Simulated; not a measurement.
# The cost of calculations on Ga2Al

Ga2Al has 3 atoms, and is taken here as neutral and with spin multiplicity 2. A run at the CCSD(T)/def2-TZVPPD level (156 basis functions) finished in 47 s, on 4 threads of an Arm Neoverse V1, building on an earlier run. Every run below took under five minutes.

Neighbour distances: Ga–Ga 2.56 Å, Ga–Al 2.56 to 3.00 Å. Single points, computed with an electronic-structure code. Settings: cc-pVTZ (120 functions); unrestricted.

| Method | Energy (hartree) | Correlation energy (hartree) | Wall time | Hardware | Notes |
| --- | --- | --- | --- | --- | --- |
| PBE | −4091.46190 | – | 15 s | 1 × NVIDIA H100 + 2 threads, AMD EPYC 7R13 (Zen 3) |  |
| r²SCAN | −4092.12144 | – | 15 s | 1 × NVIDIA H100 + 2 threads, AMD EPYC 7R13 (Zen 3) |  |
| HF | −4088.46147 | – | 78 s | 1 thread, AMD EPYC 7R13 (Zen 3) |  |
| B3LYP | −4092.29244 | – | 12 s | 1 × NVIDIA H100 + 2 threads, AMD EPYC 7R13 (Zen 3) |  |
| PBE0 | −4091.55410 | – | 10 s | 1 × NVIDIA H100 + 2 threads, AMD EPYC 7R13 (Zen 3) |  |
| ωB97M-V | −4091.94456 | – | 21 s | 1 × NVIDIA H100 + 2 threads, AMD EPYC 7R13 (Zen 3) |  |
| B2PLYP | −4091.22421 | – | 10 s | 1 × NVIDIA H100 + 2 threads, AMD EPYC 7R13 (Zen 3) | 33 frozen orbitals |
| RPA@PBE | −4088.74882 | −0.34916 | 20 s | 1 × NVIDIA H100 + 2 threads, AMD EPYC 7R13 (Zen 3) | 33 frozen orbitals |

No ratio to PBE is drawn for the higher levels, because of searches for a lower state. ⟨S²⟩ of the unrestricted determinant reaches 1.83, against 0.75 for a pure spin state.

Another geometry was used too. Neighbour distances: Ga–Ga 2.51 Å, Ga–Al 2.53 Å. Single points, run with an electronic-structure code. Settings: unrestricted; no search from other starts; started from an earlier run. Each one ran with 4 threads of an Arm Neoverse V1.

| Method | Basis | Energy (hartree) | Correlation energy (hartree) | Wall time | Notes |
| --- | --- | --- | --- | --- | --- |
| PBE-D4 | def2-TZVPD (151 functions) | −4091.40320 | – | 6.5 s |  |
| CCSD(T) | def2-TZVPPD (156 functions) | −4088.87175 | −0.49745 | 47 s | 23 frozen orbitals |

No ratio is drawn from the two times, since the runs differ in settings. ⟨S²⟩ of the unrestricted determinant reaches 1.84, against 0.75 for a pure spin state. The T1 diagnostic reaches 0.048, so coupled cluster is less dependable here than usual.

The CCSD(T)/def2-TZVPPD run was launched with `dft run in.yaml --threads 4 --pin off --events-out ev --progress --plain --max-ram 3916MiB`.

Times are wall-clock times, each measured once on a shared host, where other jobs can slow it. Other jobs may have used the GPU too. The program was a development build of December 2026, and later builds may differ in speed. Unless noted, its times include a search for a lower state from other starts. Results belong to these settings; their convergence is not shown here.
